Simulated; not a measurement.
# How long does r²SCAN take for CHAlS2?

CHAlS2 (SMILES [S-][Al+][C]#[SH]) has 5 atoms, and is taken here as neutral and with spin multiplicity 1. A run at the r²SCAN-D4/def2-SVP level (73 basis functions) needed 3.9 s, on 1 thread of an Intel Xeon at 2.5 GHz (Skylake/Cascade Lake). Every run below took under ten seconds.

Neighbour distances: Al–S 2.07 Å, C–S 1.61 Å, Al–C 1.91 Å, S–H 1.40 Å. Single points, run with an electronic-structure code. Each run used 1 thread of an Intel Xeon at 2.5 GHz (Skylake/Cascade Lake).

| Method | Basis | Energy (hartree) | Wall time | Notes |
| --- | --- | --- | --- | --- |
| r²SCAN-D4 | def2-SVP (73 functions) | −1076.99216 | 3.9 s | no search from other starts |
| HF | STO-3G (33 functions) | −1063.16392 | 0.63 s |  |

No ratio is drawn from the two times, since the runs differ in settings.

The r²SCAN-D4/def2-SVP run was launched with `dft run input.yaml --threads 1 --pin off --max-ram 2610MiB --events-out events.jsonl --progress --plain --runs-dir runs`.

Times are wall-clock times, each measured once on a host shared with other jobs, which makes it rough. The times of the program are those of a development build of December 2026. Unless noted, its times include a search for a lower state from other starts. Results belong to these settings; their convergence is not shown here.
